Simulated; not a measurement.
# How long does r²SCAN take for La3I?

The system is a crystal of composition La3I. A run at the r²SCAN level (8 atoms, 8×8×4 k mesh) finished in 56 s, on 1 thread of an AMD EPYC 9R45 (Zen 5).

Starting cell: 8 atoms, space group Cmcm, edges of 7.431, 7.431 and 11.748 Å, angles of 90°, 90° and 146.4°, 44.84 Å³ per atom. Relaxation of cell and atoms, run with an electronic-structure code. Settings: plane waves to 420 eV with PAW; a 4×4×2 k mesh; no spin polarisation. PBE took 49 s on 1 thread of an AMD EPYC 9R45 (Zen 5). Result: relaxed volume 34.84 Å³/atom, no gap.

Another cell: 8 atoms, space group Cmcm, edges of 6.620, 6.620 and 10.900 Å, angles of 90°, 90° and 144.2°, 34.93 Å³ per atom. Single point with forces and stress, computed with an electronic-structure code. Settings: plane waves to 500 eV with PAW; an 8×8×4 k mesh; no spin polarisation. r²SCAN took 56 s on 1 thread of an AMD EPYC 9R45 (Zen 5). Result: no gap, pressure 0.3 GPa, largest force 0.090 eV/Å.

The r²SCAN run was launched with `dft run input.yaml --threads 1 --pin off --max-ram 2560MiB --backend cpu --events-out ev --progress --plain --runs-dir out`.

Each time is the wall time of a single run on a host shared with other jobs, which makes it rough. The program was a development build of December 2026, and later builds may differ in speed. Results belong to these settings; their convergence is not shown here.
